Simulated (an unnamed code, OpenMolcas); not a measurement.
# BBrCl at 13 levels of theory: results, times and hardware

BBrCl (SMILES Cl[B]Br) has 3 atoms, and is taken here as neutral and with spin multiplicity 2. A run at the CCSD(T)/def2-QZVPP level (216 basis functions) finished in 4.0 s in the unnamed code, on one NVIDIA H100 GPU and 2 threads of an AMD EPYC 7R13 (Zen 3).

Neighbour distances: B–Br 1.88 Å, B–Cl 1.72 Å. Single points, computed with the unnamed code. Settings: unrestricted.

| Method | Basis | Energy (hartree) | Correlation energy (hartree) | Dipole (D) | Wall time | Hardware | Notes |
| --- | --- | --- | --- | --- | --- | --- | --- |
| LDA | def2-TZVPP (121 functions) | −3053.89914 | – | – | 0.65 s | 4 threads, Arm Neoverse V1 |  |
| revPBE-D4 | def2-TZVPP (121 functions) | −3058.92252 | – | – | 1.2 s | 4 threads, Arm Neoverse V1 |  |
| B97M-V | def2-TZVPP (121 functions) | −3058.65206 | – | – | 5.0 s | 4 threads, Arm Neoverse V1 |  |
| r²SCAN-D4 | def2-TZVPP (121 functions) | −3059.16734 | – | 0.35 | 3.4 s | 4 threads, Arm Neoverse V1 | also forces |
| BHLYP-D4 | def2-TZVPP (121 functions) | −3059.20691 | – | – | 1.6 s | 4 threads, Arm Neoverse V1 |  |
| HSE06-D4 | def2-TZVPP (121 functions) | −3058.73848 | – | – | 1.9 s | 4 threads, Arm Neoverse V1 |  |
| PBE0-D4 | def2-TZVPP (121 functions) | −3058.74340 | – | – | 1.6 s | 4 threads, Arm Neoverse V1 |  |
| B2PLYP | def2-TZVPP (121 functions) | −3058.68567 | – | – | 2.3 s | 4 threads, Arm Neoverse V1 | 15 frozen orbitals |
| MP2 | def2-QZVPP (216 functions) | −3057.57214 | −0.87605 | – | 6.5 s | 4 threads, Arm Neoverse V1 | 15 frozen orbitals |
| RPA@PBE | def2-TZVPP (121 functions) | −3057.44333 | −0.84904 | – | 1.8 s | 4 threads, Arm Neoverse V1 | 15 frozen orbitals |
| CCSD(T) | def2-TZVPP (121 functions) | −3057.21456 | −0.58131 | – | 11 s | 4 threads, Arm Neoverse V1 | 15 frozen orbitals |
| CCSD(T) | def2-QZVPP (216 functions) | −3057.60089 | −0.90479 | – | 4.0 s | 1 × NVIDIA H100 + 2 threads, AMD EPYC 7R13 (Zen 3) | 15 frozen orbitals |

No ratio to LDA/def2-TZVPP is drawn for the higher levels, because of different hardware or settings or searches for a lower state. MP2/def2-QZVPP gives 97 % of the correlation energy of CCSD(T)/def2-QZVPP.

Another geometry was used too. Neighbour distances: B–Br 1.88 Å, B–Cl 1.69 Å. Single points, computed with OpenMolcas 26.06. Each one ran with 1 thread of an Arm Neoverse V1.

| Method | Basis | Energy (hartree) | Dipole (D) | Notes |
| --- | --- | --- | --- | --- |
| PBE | 6-31G* (64 functions) | −3058.25669 | 0.39 | unrestricted; also forces |
| B3LYP | 6-31G* (64 functions) | −3058.91163 | 0.27 | unrestricted; also forces |
| CCSD(T) | 6-31G (49 functions) | −3056.43776 | – | 15 frozen orbitals; restricted open-shell |

At the same numerical settings on the same kind of machine, B3LYP/6-31G* took about as long as PBE/6-31G*. No ratio to PBE/6-31G* is drawn for CCSD(T)/6-31G, since the runs differ in settings.

Neighbour distances at the start: B–Br 1.90 Å, B–Cl 1.74 Å. Geometry optimisations, computed with the unnamed code. Settings: def2-TZVP (116 functions); unrestricted.

| Method | Energy (hartree) | Dipole (D) | Wall time | Hardware |
| --- | --- | --- | --- | --- |
| r²SCAN-D4 | −3059.16734 | 0.34 | 40 s | 1 thread, Arm Neoverse V2 |
| PBE0-D4 | −3058.74337 | 0.36 | 9.5 s | 4 threads, Arm Neoverse V1 |

No ratio is drawn from the two times, since the runs differ in hardware and settings.

The CCSD(T)/def2-QZVPP run was launched with `dft run in.yaml --threads 2 --pin off --events-out ev --progress --plain --max-ram 22528MiB --backend cuda --devices 0, --max-vram 18GiB`.

Times are wall-clock times, each measured once on a shared host, where other jobs can slow it. Other jobs may have used the GPU too. The times of the unnamed code are those of a development build of December 2026. Unless noted, its times include a search for a lower state from other starts. The results hold for the settings shown, and need not be converged.
